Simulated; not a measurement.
Ge3S3 at 7 levels of theory: results, times and hardware

Ge3S3 has 6 atoms, and is taken here as neutral and with spin multiplicity 3, which need not be its ground state. A run at the MP2/def2-TZVP level (255 basis functions) needed 20 s, on 4 threads of an Arm Neoverse V1, building on an earlier run.

Neighbour distances: Ge–Ge 2.86 Å, Ge–S 2.25 to 2.46 Å. Single points, computed with an electronic-structure code. Settings: unrestricted; no search from other starts. Hardware for each run: 4 threads of an Arm Neoverse V1.

Method     Basis                      Energy (hartree)  Correlation energy (hartree)  Wall time  Notes
PBE-D4     def2-TZVP (255 functions)  −7424.36438       –                             8.5 s      started from an earlier run
r²SCAN-D4  def2-TZVP (255 functions)  −7425.67946       –                             22 s       started from an earlier run
HF         STO-3G (81 functions)      −7334.87618       –                             1.6 s
HSE06-D4   def2-TZVP (255 functions)  −7424.57801       –                             18 s       started from an earlier run
PBE0-D4    def2-TZVP (255 functions)  −7424.59629       –                             19 s       started from an earlier run
B2PLYP     def2-TZVP (255 functions)  −7424.28840       –                             26 s       42 frozen orbitals; started from an earlier run
MP2        def2-TZVP (255 functions)  −7420.04633       −1.18700                      20 s       42 frozen orbitals; started from an earlier run

No ratio to PBE-D4/def2-TZVP is drawn for the higher levels, because of a start from an earlier run.

The MP2/def2-TZVP run was launched with:
    dft run in.yaml --threads 4 --pin off --events-out ev --progress --plain --max-ram 4787MiB

Each time is the wall time of a single run on a shared host, where other jobs can slow it. The times of the program are those of a development build of December 2026. Results belong to these settings; their convergence is not shown here.
